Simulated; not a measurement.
How long does HSE06 take for Bi2SeS2?

The system is a crystal of composition Bi2SeS2. A run at the HSE06 level (5 atoms, 4×4×4 k mesh) took 72 s, on one NVIDIA H100 GPU and 2 threads of an AMD EPYC 7R13 (Zen 3).

Cell: 5 atoms, space group R-3m, edges of 9.756 Å, angles of 24°, 27.09 Å³ per atom. Single points with forces, stress and bands on a path, computed with an electronic-structure code. Settings: no spin polarisation.

Method                           Basis        k mesh  Gap (eV)  Pressure (GPa)  Largest force (eV/Å)  Wall time  Hardware                                            Notes
PBE                              PAW, 420 eV  8×8×8   0.78      2.1             0.099                 9.2 s      2 threads, AMD EPYC 7R13 (Zen 3)
r²SCAN                           PAW, 500 eV  8×8×8   1.07      0.9             0.051                 15 s       2 threads, AMD EPYC 7R13 (Zen 3)
HSE06                            PAW, 420 eV  4×4×4   1.34      0.0             0.246                 72 s       1 × NVIDIA H100 + 2 threads, AMD EPYC 7R13 (Zen 3)
PBE0                             PAW, 420 eV  4×4×4   1.95      −0.1            0.267                 80 s       1 × NVIDIA H100 + 2 threads, AMD EPYC 7R13 (Zen 3)  also fields on a grid
dielectric-dependent PBE hybrid  PAW, 420 eV  4×4×4   1.10      1.4             0.036                 3.7 min    1 × NVIDIA H100 + 2 threads, AMD EPYC 7R13 (Zen 3)

No ratio to PBE is drawn for the higher levels, since the runs differ in hardware or settings.

Starting cell: 5 atoms, space group R-3m, edges of 9.539 Å, angles of 24.6°, 26.45 Å³ per atom. Relaxations of cell and atoms, computed with an electronic-structure code. Settings: a 6×6×6 k mesh; no spin polarisation. Hardware for each run: 2 threads of an AMD EPYC 7R13 (Zen 3).

Method        Basis        Relaxed volume (Å³/atom)  Gap (eV)  Wall time  Notes
PBE-D4        PAW, 420 eV  26.37                     0.60      9.7 s
r²SCAN+rVV10  PAW, 500 eV  27.09                     1.05      99 s       also fields on a grid

No ratio is drawn from the two times, since the runs differ in settings.

The r²SCAN+rVV10 run was launched with:
    dft run input.yaml --threads 2 --pin off --max-ram 18432MiB --backend cpu --events-out ev --progress --plain --runs-dir out

Times are wall-clock times, each measured once on a host shared with other jobs, which makes it rough. Other jobs may have used the GPU too. The times of the program are those of a development build of December 2026. Gaps are read on the k mesh, which can miss the band edges. The results hold for the settings shown, and need not be converged.
